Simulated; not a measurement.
# Timings for TiSi: PBE and r²SCAN

The system is a crystal of composition TiSi. A run at the r²SCAN level (4 atoms, 12×12×10 k mesh) finished in 34 s, on 1 thread of an Intel Xeon at 2.7 GHz. Every run below took under five minutes.

Cell: 4 atoms, space group Cmcm, edges of 5.019, 5.019 and 3.606 Å, angles of 90°, 90° and 138.9°, 14.93 Å³ per atom. Single points with forces and stress, computed with an electronic-structure code. Settings: a 12×12×10 k mesh; no spin polarisation. Each one ran with 1 thread of an Intel Xeon at 2.7 GHz.

| Method | Basis | Gap (eV) | Pressure (GPa) | Largest force (eV/Å) | Wall time | Notes |
| --- | --- | --- | --- | --- | --- | --- |
| PBE | PAW, 420 eV | none | 0.0 | 0.008 | 86 s | also bands on a path, DOS, Bader charges, populations and fields on a grid |
| r²SCAN | PAW, 500 eV | none | −1.9 | 0.080 | 34 s |  |

No cost ratio is given, since the runs differ in settings.

The r²SCAN run was launched with `dft run input.yaml --threads 1 --pin off --max-ram 2560MiB --backend cpu --events-out ev --progress --plain --runs-dir out`.

Times are wall-clock times, each measured once on a shared host, where other jobs can slow it. The times of the program are those of a development build of December 2026. Results belong to these settings; their convergence is not shown here.
